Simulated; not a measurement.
# How long does HSE06 take for B2Si30?

The system is a supercell of composition B2Si30 with a charge of −1 per cell. A run at the HSE06 level (32 atoms, 1×1×1 shifted k mesh) took 23 s, on one NVIDIA H100 GPU and 2 threads of an AMD EPYC 7R13 (Zen 3), building on an earlier run. Every run below took under a minute.

Cell: 32 atoms, edges of 9.474 Å, angles of 109.5°, 20.46 Å³ per atom. Single points with forces, computed with an electronic-structure code. Settings: a 1×1×1 shifted k mesh; spin-polarised; total moment held. Hardware for each run: one NVIDIA H100 GPU and 2 threads of an AMD EPYC 7R13 (Zen 3).
- PBE (plane waves to 550 eV with PAW (an earlier set)): 2.1 s; gap 0.42 eV, largest force 0.005 eV/Å, net moment 1.00 μB
- r²SCAN (plane waves to 500 eV with PAW (an earlier set)): 2.5 s; gap 0.75 eV, largest force 0.112 eV/Å, net moment 1.00 μB
- HSE06 (plane waves to 420 eV with PAW (an earlier set); started from an earlier run; also populations, field gradients and analysis of states): 23 s; largest force 0.119 eV/Å

No ratio to PBE is drawn for r²SCAN or HSE06, since the runs differ in settings. At one k point in this cell, the results of HSE06 may be off.

Each time is the wall time of a single run on a host shared with other jobs, which makes it rough. Other jobs may have used the GPU too. The times of the program are those of a development build of December 2026. With spin, its times can include a search for a lower state. Gaps lie between the cell's highest filled and lowest empty level on the k mesh. The 1×1×1 mesh is coarse, and a denser one would cost more. The results hold for the settings shown, and need not be converged.
